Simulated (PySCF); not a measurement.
# What CAM-B3LYP and PBE0 cost for C3H7N3Si

C3H7N3Si (SMILES Cn1cnnc1[SiH3]) has 14 atoms, and is taken here as neutral and with spin multiplicity 1. An NMR calculation at the PBE0/pcSseg-1 level (161 basis functions) finished in 22 s in PySCF, on 1 thread of an Arm Neoverse V2. Every run below took under a minute.

Neighbour distances include: Si–C 1.86 Å, N–N 1.35 Å, C–N 1.30 to 1.46 Å, Si–H 1.49 to 1.55 Å. TDDFT calculation with polarisability and fields on a grid, computed with PySCF 2.14.0 (with in-house routines). Settings: def2-SVPD (200 functions); density fitting. CAM-B3LYP (5 singlets and 2 triplets) took 38 s on 1 thread of an Arm Neoverse V2. Result: lowest singlet excitation 4.98 eV, HOMO–LUMO gap 8.79 eV.

The geometry is the same as above. NMR calculation with field gradients and fields on a grid, run with PySCF 2.14.0 (with in-house routines). Settings: pcSseg-1 (161 functions); density fitting. PBE0 took 22 s on 1 thread of an Arm Neoverse V2. Result: mean C shielding 66.7 ppm, mean H shielding 26.00 ppm, HOMO–LUMO gap 6.39 eV.

Each time is the wall time of a single run on a shared host, where other jobs can slow it. The results hold for the settings shown, and need not be converged.
